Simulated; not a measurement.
MoCrSi at 2 levels of theory: results, times and hardware

The system is a crystal of composition MoCrSi. A run at the r²SCAN level (12 atoms, 6×10×10 k mesh) took 8.0 min, on 4 threads of an Intel Xeon at 2.5 GHz (Skylake/Cascade Lake).

Cell: 12 atoms, space group Amm2, edges of 7.616, 4.891 and 4.891 Å, angles of 59°, 90° and 90°, 13.02 Å³ per atom. Single points with forces, stress, bands on a path, DOS, populations and fields on a grid, computed with an electronic-structure code. Settings: a 6×10×10 k mesh; no spin polarisation. Each run used 4 threads of an Intel Xeon at 2.5 GHz (Skylake/Cascade Lake).

Method  Basis        Gap (eV)  Pressure (GPa)  Largest force (eV/Å)  Wall time
PBE     PAW, 420 eV  none      0.0             0.001                 4.7 min
r²SCAN  PAW, 500 eV  none      −4.5            0.167                 8.0 min

No ratio is drawn from the two times, since the runs differ in settings.

The r²SCAN run was launched with:
    dft run input.yaml --threads 4 --pin off --max-ram 8192MiB --backend cpu --events-out ev --progress --plain --runs-dir out

Each time is the wall time of a single run on a host shared with other jobs, which makes it rough. The times of the program are those of a development build of December 2026. The results hold for the settings shown, and need not be converged.
